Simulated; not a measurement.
# How long does r²SCAN take for C2H4FGe?

C2H4FGe has 8 atoms, and is taken here with a charge of +1 and with spin multiplicity 1. A run at the r²SCAN-D4/def2-SVP level (94 basis functions) needed 1.7 s, on 2 threads of an Arm Neoverse V1. Every run below took under ten seconds.

Neighbour distances: Ge–C 2.04 Å, C–F 1.46 Å, C–C 1.53 Å, C–H 1.09 to 1.10 Å. Single points, computed with an electronic-structure code. Each run used 2 threads of an Arm Neoverse V1.
- r²SCAN-D4 (def2-SVP, 94 functions; no search from other starts): 1.7 s; energy −2254.65478 hartree
- HF (STO-3G, 37 functions): 0.29 s; energy −2226.72626 hartree

No ratio is drawn from the two times, since the runs differ in settings.

The r²SCAN-D4/def2-SVP run was launched with `dft run input.yaml --threads 2 --pin off --max-ram 4350MiB --events-out events.jsonl --progress --plain --runs-dir runs`.

Times are wall-clock times, each measured once on a host shared with other jobs, which makes it rough. The program was a development build of December 2026, and later builds may differ in speed. Unless noted, its times include a search for a lower state from other starts. Results belong to these settings; their convergence is not shown here.
